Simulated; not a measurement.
# CH5AlO at 2 levels of theory: results, times and hardware

CH5AlO has 8 atoms, and is taken here as neutral and with spin multiplicity 1. A geometry optimisation at the PBE0/cc-pVDZ level (71 basis functions) finished in 33 s, on 2 threads of an Arm Neoverse V1.

Neighbour distances at the start: Al–O 1.72 Å, O–H 0.96 Å, C–H 1.10 to 1.11 Å. No bond of normal length joins AlHO and CH4, which come within 2.76 Å. Geometry optimisation, run with an electronic-structure code. Settings: cc-pVDZ (71 functions). PBE0 took 33 s on 2 threads of an Arm Neoverse V1. Result: energy −358.55258 hartree, dipole 1.17 D.

Neighbour distances at the start: Al–O 1.70 Å, O–H 0.96 Å, C–H 1.09 to 1.10 Å. No bond of normal length joins AlHO and CH4, which come within 2.76 Å. Geometry optimisation, run with an electronic-structure code. Settings: def2-mTZVP (80 functions). r²SCAN-D4 took 20 s on 2 threads of an Arm Neoverse V2. Result: energy −358.74729 hartree, dipole 1.40 D.

The PBE0/cc-pVDZ run was launched with `dft run input.yaml --threads 2 --pin off --max-ram 3072MiB --backend cpu --events-out ev --progress --plain --runs-dir out`.

Each time is the wall time of a single run on a host shared with other jobs, which makes it rough. The times of the program are those of a development build of December 2026. Unless noted, its times include a search for a lower state from other starts. The results hold for the settings shown, and need not be converged.
